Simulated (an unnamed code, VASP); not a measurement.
# ZrTiO4 at 2 levels of theory: results, times and hardware

The system is a crystal of composition ZrTiO4. A relaxation of cell and atoms at the r²SCAN+rVV10 level (6 atoms, 6×6×6 k mesh) took 78 s in the unnamed code, on 2 threads of an Arm Neoverse V2.

Starting cell: 6 atoms, space group F-43m, edges of 6.136 Å, angles of 120°, 120° and 89.9°, 27.21 Å³ per atom. Relaxation of cell and atoms, computed with the unnamed code. Settings: plane waves to 500 eV with PAW; a 6×6×6 k mesh; no spin polarisation. r²SCAN+rVV10 took 78 s on 2 threads of an Arm Neoverse V2. Result: relaxed volume 27.32 Å³/atom, gap 4.49 eV.

The cell is the same as at the start above. Single point with forces and stress, computed with VASP 6.6.1. Settings: plane waves to 600 eV with PAW (O, Ti_sv, Zr_sv); a 6×6×6 k mesh; no spin polarisation; PBEsol, with 1 MPI rank on a virtual AMD Turin. Result: gap 3.94 eV, pressure 0.2 GPa, largest force 0.012 eV/Å.

A busy host probably lengthened the run of PBEsol.

The r²SCAN+rVV10 run was launched with `dft run input.yaml --threads 2 --pin off --max-ram 2211MiB --backend cpu --events-out ev --progress --plain --runs-dir out`.

Times are wall-clock times, each measured once on a shared host, where other jobs can slow it. The times of the unnamed code are those of a development build of December 2026. Gaps are read on the k mesh, which can miss the band edges. Results belong to these settings; their convergence is not shown here.
